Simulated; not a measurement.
# What PBE and HSE06 cost for CaSnAs2

The system is a crystal of composition CaSnAs2. A run at the HSE06 level (4 atoms, 6×6×2 k mesh) finished in 77 s, on 4 threads of an Arm Neoverse V2.

Cell: 4 atoms, space group P3m1, edges of 4.428, 4.428 and 7.575 Å, angles of 90°, 90° and 120°, 32.15 Å³ per atom. Single points with forces, stress and bands on a path, computed with an electronic-structure code. Settings: no spin polarisation. Hardware for each run: 4 threads of an Arm Neoverse V2.

| Method | Basis | k mesh | Gap (eV) | Pressure (GPa) | Largest force (eV/Å) | Wall time | Notes |
| --- | --- | --- | --- | --- | --- | --- | --- |
| PBE | PAW, 420 eV | 6×6×4 | none | 1.8 | 0.248 | 3.3 s |  |
| r²SCAN | PAW, 500 eV | 6×6×4 | none | 0.6 | 0.001 | 6.6 s |  |
| HSE06 | PAW, 420 eV | 6×6×2 | none | 0.6 | 0.085 | 77 s | also fields on a grid |

No ratio to PBE is drawn for r²SCAN or HSE06, since the runs differ in settings.

The HSE06 run was launched with `dft run input.yaml --threads 4 --pin off --max-ram 3686MiB --backend cpu --events-out ev --progress --plain --runs-dir out`.

Each time is the wall time of a single run on a shared host, where other jobs can slow it. The program was a development build of December 2026, and later builds may differ in speed. The results hold for the settings shown, and need not be converged.
